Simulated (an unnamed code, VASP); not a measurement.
# The cost of calculations on Mg3CdO4

The system is a crystal of composition Mg3CdO4. A run at the HSE06 level (8 atoms, 4×4×1 k mesh) finished in 56 s in VASP, with 8 MPI ranks on an Intel Xeon Platinum 8488C (Sapphire Rapids).

Cell: 8 atoms, space group P4/mmm, edges of 3.105, 3.105 and 8.736 Å, angles of 90°, 10.53 Å³ per atom. Single point with forces, stress and fields on a grid, run with VASP 6.6.1. Settings: plane waves to 520 eV with PAW (Cd, Mg, O); a 4×4×1 k mesh; no spin polarisation. HSE06 (PRECFOCK = Fast) took 56 s with 8 MPI ranks on an Intel Xeon Platinum 8488C (Sapphire Rapids). Result: gap 2.91 eV, pressure −0.4 GPa, largest force 0.136 eV/Å.

The time of HSE06 includes a first step with PBE, which took 3.5 s.

Starting cell: 8 atoms, space group P4/mmm, edges of 3.401, 3.401 and 9.619 Å, angles of 90°, 13.91 Å³ per atom. Relaxation of cell and atoms, run with the unnamed code. Settings: plane waves to 420 eV with PAW; a 6×6×2 k mesh; no spin polarisation; PBE. Result: relaxed volume 10.87 Å³/atom, gap 1.28 eV.

Each step of the HSE06 run was launched with `mpirun -np 8 vasp_std > vasp.out`.

Times are wall-clock times, each measured once on a shared host, where other jobs can slow it. Gaps are read on the k mesh, which can miss the band edges. The 4×4×1 mesh is coarse, and a denser one would cost more. Results belong to these settings; their convergence is not shown here.
